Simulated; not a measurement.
# How long does r²SCAN take for Li3Y?

The system is a crystal of composition Li3Y. A relaxation of cell and atoms at the r²SCAN level (8 atoms, 6×6×8 k mesh) needed 88 s, on 1 thread of an Arm Neoverse V2. Every run below took under five minutes.

Starting cell: 8 atoms, space group P6_3/mmc, edges of 6.568, 6.568 and 4.993 Å, angles of 90°, 90° and 120°, 23.32 Å³ per atom. Relaxations of cell and atoms, computed with an electronic-structure code. Settings: a 6×6×8 k mesh; no spin polarisation.

| Method | Basis | Relaxed volume (Å³/atom) | Gap (eV) | Wall time | Hardware |
| --- | --- | --- | --- | --- | --- |
| PBE | PAW, 420 eV | 23.45 | none | 22 s | 1 thread, Intel Xeon 6975P-C (Granite Rapids) |
| r²SCAN | PAW, 500 eV | 23.83 | none | 88 s | 1 thread, Arm Neoverse V2 |

No ratio is drawn from the two times, since the runs differ in hardware and settings.

The r²SCAN run was launched with `dft run input.yaml --threads 1 --pin off --max-ram 3072MiB --backend cpu --events-out ev --progress --plain --runs-dir out`.

Times are wall-clock times, each measured once on a host shared with other jobs, which makes it rough. The times of the program are those of a development build of December 2026. Results belong to these settings; their convergence is not shown here.
